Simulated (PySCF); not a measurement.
# How long does PBE0 take for C3H4Cu?

C3H4Cu has 8 atoms, and is taken here with a charge of +1 and with spin multiplicity 1. A run at the PBE0-D3(BJ)/def2-TZVP level (162 basis functions) finished in 5.2 s in PySCF, on 1 thread of an Arm Neoverse V1. Every run below took under a minute.

Neighbour distances: Cu–C 2.01 to 2.15 Å, C–C 1.24 to 1.45 Å, C–H 1.09 to 1.10 Å. Single points, run with PySCF 2.14.0 (with in-house routines). Settings: def2-TZVP (162 functions); density fitting. Each run used 1 thread of an Arm Neoverse V1.
- LDA: 14 s; energy −1753.12878 hartree, HOMO–LUMO gap 3.06 eV
- PBE-D3(BJ): 15 s; energy −1756.58170 hartree, HOMO–LUMO gap 3.03 eV
- B97-2: 5.3 s; energy −1757.33523 hartree, HOMO–LUMO gap 5.46 eV
- BHandHLYP: 5.0 s; energy −1756.84566 hartree, HOMO–LUMO gap 7.85 eV
- PBE0-D3(BJ): 5.2 s; energy −1756.59263 hartree, HOMO–LUMO gap 5.72 eV

On like hardware and at like settings, PBE0-D3(BJ) took about 0.35 times as long as PBE-D3(BJ). A ratio under one can come from fewer iterations or a quieter host.

Times are wall-clock times, each measured once on a host shared with other jobs, which makes it rough. Results belong to these settings; their convergence is not shown here.
